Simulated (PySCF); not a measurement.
# C5H15OPSi2: results and run times by method

C5H15OPSi2 (SMILES CO[SiH](P[SiH2]C)C1CC1) has 24 atoms, and is taken here as neutral and with spin multiplicity 1. An NMR calculation at the B3LYP/6-31G* level (168 basis functions) took 37 s in PySCF, on 1 thread of an Arm Neoverse V1.

Neighbour distances include: Si–P 2.22 to 2.24 Å, Si–O 1.63 Å, Si–C 1.89 to 1.90 Å, C–O 1.40 Å. NMR calculations, run with PySCF 2.14.0 (with in-house routines). Settings: 6-31G* (168 functions); density fitting. Each one ran with 1 thread of an Arm Neoverse V1.

| Method | Mean C shielding (ppm) | Mean H shielding (ppm) | HOMO–LUMO gap (eV) | Wall time | Notes |
| --- | --- | --- | --- | --- | --- |
| B3LYP | 181.7 | 30.51 | 6.95 | 37 s | also field gradients |
| WP04 | 174.6 | 30.86 | 6.70 | 37 s |  |

No ratio is drawn from the two times, since the runs differ in settings.

Times are wall-clock times, each measured once on a host shared with other jobs, which makes it rough. Results belong to these settings; their convergence is not shown here.
